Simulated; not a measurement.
# What PBE and CCSD(T) cost for CH9SbSi2

CH9SbSi2 (SMILES C[SiH]([SiH3])[SbH2]) has 13 atoms, and is taken here as neutral and with spin multiplicity 1. A run at the CCSD(T)/def2-TZVPP level (291 basis functions) finished in 10 min, on 4 threads of an Arm Neoverse N1.

Neighbour distances include: Si–Sb 2.58 Å, Si–Si 2.33 Å, Si–C 1.88 Å, Sb–H 1.71 Å. Single points, run with an electronic-structure code. Settings: core potential. Each one ran with 4 threads of an Arm Neoverse N1.

| Method | Basis | Energy (hartree) | Correlation energy (hartree) | HOMO–LUMO gap (eV) | Dipole (D) | Wall time | Notes |
| --- | --- | --- | --- | --- | --- | --- | --- |
| PBE-D4 | def2-TZVPP (291 functions) | −862.43018 | – | 4.61 | 1.15 | 6.0 s | also forces |
| r²SCAN-D4 | def2-TZVPP (291 functions) | −862.81025 | – | 5.05 | 1.15 | 12 s | also forces |
| B3LYP-D4 | def2-TZVPP (291 functions) | −862.94878 | – | 5.90 | 1.16 | 14 s | also forces |
| PBE0-D4 | def2-TZVPP (291 functions) | −862.51293 | – | 6.26 | – | 8.0 s |  |
| ωB97X-V | def2-TZVPP (291 functions) | −862.67372 | – | 10.18 | – | 21 s |  |
| B2PLYP | def2-TZVPP (291 functions) | −862.29209 | – | – | – | 15 s | 15 frozen orbitals |
| MP2 | def2-QZVPP (549 functions) | −861.35480 | −1.06374 | – | – | 54 s | 15 frozen orbitals |
| CCSD(T) | def2-TZVPP (291 functions) | −861.14785 | −0.87822 | – | – | 10 min | 15 frozen orbitals |

With matching settings and hardware, r²SCAN-D4/def2-TZVPP took about 1.9 times as long as PBE-D4/def2-TZVPP, and B3LYP-D4/def2-TZVPP about 2.2 times. No ratio to PBE-D4/def2-TZVPP is drawn for the other higher levels, since the runs differ in settings.

The CCSD(T)/def2-TZVPP run was launched with `dft run in.yaml --threads 4 --pin off --events-out ev --progress --plain --max-ram 10444MiB`.

Times are wall-clock times, each measured once on a shared host, where other jobs can slow it. The program was a development build of December 2026, and later builds may differ in speed. Unless noted, its times include a search for a lower state from other starts. Results belong to these settings; their convergence is not shown here.
